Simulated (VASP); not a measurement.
# Timings for KAuF3: PBE, HSE06 and more

The system is a crystal of composition KAuF3. A run at the HSE06 level (5 atoms, 3×3×3 k mesh) finished in 30 min in VASP, with 1 MPI rank on an Intel Xeon Platinum 8488C (Sapphire Rapids).

Cell: 5 atoms, space group Pm-3m, edges of 4.484 Å, angles of 90°, 18.04 Å³ per atom. Single points, run with VASP 6.6.1. Settings: no spin polarisation.
- PBE (plane waves to 520 eV with PAW (Au, F, K_sv); 6×6×6 mesh): 70 s with 1 MPI rank on an Intel Xeon Platinum 8488C (Sapphire Rapids); no gap, pressure −0.4 GPa
- r²SCAN (plane waves to 660 eV with PAW (Au, F, K_sv); 5×5×5 mesh): 2.6 min with 1 MPI rank on an AMD EPYC (Zen 3); no gap, pressure −3.3 GPa

No cost ratio is given, since the runs differ in hardware and settings. The time of r²SCAN includes a first step with PBE, which took 37 s.

Another cell: 5 atoms, space group Pm-3m, edges of 4.334 Å, angles of 90°, 16.29 Å³ per atom. Single point, run with VASP 6.6.1. Settings: plane waves to 520 eV with PAW (Au, F, K_sv); a 3×3×3 k mesh; no spin polarisation. HSE06 took 30 min with 1 MPI rank on an Intel Xeon Platinum 8488C (Sapphire Rapids). Result: no gap, pressure 5.8 GPa.

The time of HSE06 includes a first step with PBE, which took 6.0 s. A busy host probably lengthened the run of HSE06.

Each step of the HSE06 run was launched with `mpirun -np 1 vasp_std > vasp.out`.

Times are wall-clock times, each measured once on a shared host, where other jobs can slow it. The 3×3×3 mesh is coarse, and a denser one would cost more. The results hold for the settings shown, and need not be converged.
